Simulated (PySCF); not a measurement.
# How long does PBE0 take for C4H8F2O2Si?

C4H8F2O2Si (SMILES FC(F)OC1CC[SiH2]O1) has 17 atoms, and is taken here as neutral and with spin multiplicity 1. An NMR calculation at the PBE0/pcSseg-1 level (200 basis functions) finished in 28 s in PySCF, on 1 thread of an Arm Neoverse V2. Every run below took under a minute.

Neighbour distances include: Si–O 1.70 Å, Si–C 1.89 Å, C–F 1.33 to 1.35 Å, C–O 1.36 to 1.42 Å. NMR calculations, computed with PySCF 2.14.0 (with in-house routines). Settings: pcSseg-1 (200 functions); density fitting. Each one ran with 1 thread of an Arm Neoverse V2.

| Method | Mean C shielding (ppm) | Mean H shielding (ppm) | HOMO–LUMO gap (eV) | Wall time | Notes |
| --- | --- | --- | --- | --- | --- |
| KT3 | 117.5 | 27.82 | 6.62 | 38 s |  |
| PBE0 | 119.7 | 27.68 | 9.06 | 28 s | continuum solvent, dimethylsulfoxide |

No cost ratio is given, since the runs differ in settings.

Times are wall-clock times, each measured once on a shared host, where other jobs can slow it. The results hold for the settings shown, and need not be converged.
